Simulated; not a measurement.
# The cost of calculations on B2SiH5OF

B2SiH5OF (SMILES B[SiH](F)BO) has 10 atoms, and is taken here as neutral and with spin multiplicity 1. A run at the CCSD(T)/def2-TZVPP level (236 basis functions) finished in 94 s, on 4 threads of an Arm Neoverse V2.

Neighbour distances include: Si–F 1.61 Å, B–Si 1.99 to 2.04 Å, B–O 1.35 Å, Si–H 1.50 Å. Single points, computed with an electronic-structure code. Each run used 4 threads of an Arm Neoverse V2.

| Method | Basis | Energy (hartree) | Correlation energy (hartree) | HOMO–LUMO gap (eV) | Dipole (D) | Wall time | Notes |
| --- | --- | --- | --- | --- | --- | --- | --- |
| LDA | def2-TZVPP (236 functions) | −514.48396 | – | 2.67 | – | 1.0 s |  |
| revPBE-D4 | def2-TZVPP (236 functions) | −517.30413 | – | 2.88 | – | 1.4 s |  |
| B97M-V | def2-TZVPP (236 functions) | −517.31280 | – | 3.30 | – | 7.0 s |  |
| r²SCAN-D4 | def2-TZVPP (236 functions) | −517.28255 | – | 3.33 | 2.22 | 3.6 s | also forces |
| HSE06-D4 | def2-TZVPP (236 functions) | −517.03517 | – | 4.17 | – | 2.2 s |  |
| PBE0-D4 | def2-TZVPP (236 functions) | −517.05357 | – | 4.95 | – | 2.0 s |  |
| r²SCAN0-D4 | def2-TZVPP (236 functions) | −517.25263 | – | 5.26 | – | 3.4 s |  |
| B2PLYP | def2-TZVPP (236 functions) | −517.14816 | – | – | – | 3.8 s | 9 frozen orbitals |
| MP2 | def2-QZVPP (448 functions) | −516.57283 | −0.86840 | – | – | 14 s | 9 frozen orbitals |
| RPA@PBE | def2-TZVPP (236 functions) | −516.96033 | −1.34045 | – | – | 4.0 s | 9 frozen orbitals |
| CCSD(T) | def2-TZVPP (236 functions) | −516.55882 | −0.87434 | – | – | 94 s | 9 frozen orbitals |

At the same numerical settings on the same kind of machine, B2PLYP/def2-TZVPP took about 3.8 times as long as LDA/def2-TZVPP, RPA@PBE/def2-TZVPP about 4.0 times and CCSD(T)/def2-TZVPP about 94 times. No ratio to LDA/def2-TZVPP is drawn for r²SCAN-D4/def2-TZVPP or MP2/def2-QZVPP, since the runs differ in settings.

The CCSD(T)/def2-TZVPP run was launched with `dft run in.yaml --threads 4 --pin off --events-out ev --progress --plain --max-ram 10444MiB`.

Times are wall-clock times, each measured once on a host shared with other jobs, which makes it rough. The times of the program are those of a development build of December 2026. Unless noted, its times include a search for a lower state from other starts. The results hold for the settings shown, and need not be converged.
